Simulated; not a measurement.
# C2H7GeIn: results and run times by method

C2H7GeIn (SMILES [CH3][GeH2][CH2][In]) has 11 atoms, and is taken here as neutral and with spin multiplicity 1. A run at the CCSD(T)/def2-SVP level (121 basis functions) finished in 48 s, on 2 threads of an Intel Xeon at 2.5 GHz (Skylake/Cascade Lake). Every run below took under a minute.

Neighbour distances: In–C 2.29 Å, Ge–C 1.96 to 1.98 Å, Ge–H 1.56 Å, C–H 1.11 Å. Single points, computed with an electronic-structure code. Settings: core potential. Each run used 2 threads of an Intel Xeon at 2.5 GHz (Skylake/Cascade Lake).

| Method | Basis | Energy (hartree) | Correlation energy (hartree) | HOMO–LUMO gap (eV) | Dipole (D) | Wall time | Notes |
| --- | --- | --- | --- | --- | --- | --- | --- |
| PBE0 | def2-TZVPD (247 functions) | −2347.22800 | – | 3.96 | 1.19 | 40 s | also forces |
| MP2 | def2-TZVPP (258 functions) | −2345.31211 | −0.89401 | – | – | 27 s | 15 frozen orbitals |
| CCSD(T) | def2-SVP (121 functions) | −2344.72425 | −0.66245 | – | – | 48 s | 15 frozen orbitals |

No ratio to PBE0/def2-TZVPD is drawn for MP2/def2-TZVPP or CCSD(T)/def2-SVP, since the runs differ in settings.

Another geometry was used too. Neighbour distances: In–C 2.37 Å, Ge–C 1.96 to 1.99 Å, Ge–H 1.52 Å, C–H 1.09 to 1.10 Å. Single point, computed with an electronic-structure code. Settings: def2-SVP (121 functions); no search from other starts; core potential. r²SCAN-D4 took 5.4 s on 2 threads of an Intel Xeon at 2.5 GHz (Skylake/Cascade Lake). Result: energy −2347.24288 hartree.

The CCSD(T)/def2-SVP run was launched with `dft run input.yaml --threads 2 --pin off --max-ram 4350MiB --events-out events.jsonl --progress --plain --runs-dir runs`.

Times are wall-clock times, each measured once on a shared host, where other jobs can slow it. The program was a development build of December 2026, and later builds may differ in speed. Unless noted, its times include a search for a lower state from other starts. The results hold for the settings shown, and need not be converged.
